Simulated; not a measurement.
MnO3Br at 3 levels of theory: results, times and hardware

MnO3Br has 5 atoms, and is taken here as neutral and with spin multiplicity 3, which need not be its ground state. A run at the PBE0-D4/def2-TZVP level (186 basis functions) needed 24 s, on 4 threads of an Arm Neoverse V1. Every run below took under a minute.

Neighbour distances: Mn–Br 2.26 Å, Mn–O 1.53 Å. Single points, computed with an electronic-structure code. Settings: def2-TZVP (186 functions); unrestricted; no search from other starts. Hardware for each run: 4 threads of an Arm Neoverse V1.

Method     Energy (hartree)  Wall time  Notes
PBE-D4     −3950.08264       15 s       started from an earlier run
r²SCAN-D4  −3950.74671       30 s       started from an earlier run
PBE0-D4    −3950.05669       24 s

No ratio to PBE-D4 is drawn for r²SCAN-D4 or PBE0-D4, because of different settings or a start from an earlier run.

The PBE0-D4 run was launched with:
    dft run in.yaml --threads 4 --pin off --events-out ev --progress --plain --max-ram 3916MiB

Times are wall-clock times, each measured once on a host shared with other jobs, which makes it rough. The program was a development build of December 2026, and later builds may differ in speed. The results hold for the settings shown, and need not be converged.
